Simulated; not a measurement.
# SnH4OCl2: results and run times by method

SnH4OCl2 has 8 atoms, and is taken here as neutral and with spin multiplicity 1. A geometry optimisation at the PBE0/def2-SVP level (96 basis functions) needed 41 s, on 2 threads of an Intel Xeon Platinum 8259CL (Cascade Lake).

Neighbour distances at the start include: Sn–Cl 2.35 Å, Sn–O 1.97 Å, Sn–H 1.69 to 1.71 Å, Cl–H 1.33 Å. No bond of normal length joins SnH3OCl and HCl, which come within 2.20 Å. Geometry optimisation, computed with an electronic-structure code. Settings: def2-SVP (96 functions); core potential. PBE0 took 41 s on 2 threads of an Intel Xeon Platinum 8259CL (Cascade Lake). Result: energy −1211.64236 hartree, dipole 4.02 D.

Neighbour distances at the start include: Sn–Cl 2.37 Å, Sn–O 1.98 Å, Sn–H 1.70 Å, Cl–H 1.34 Å. No bond of normal length joins SnH3OCl and HCl, which come within 2.20 Å. Geometry optimisation, computed with an electronic-structure code. Settings: def2-SVP (96 functions); core potential. r²SCAN-D4 took 29 s on 4 threads of an Arm Neoverse V1. Result: energy −1212.01234 hartree, dipole 0.94 D.

The PBE0 run was launched with `dft run input.yaml --threads 2 --pin off --max-ram 3072MiB --backend cpu --events-out ev --progress --plain --runs-dir out`.

Times are wall-clock times, each measured once on a host shared with other jobs, which makes it rough. The times of the program are those of a development build of December 2026. Unless noted, its times include a search for a lower state from other starts. Results belong to these settings; their convergence is not shown here.
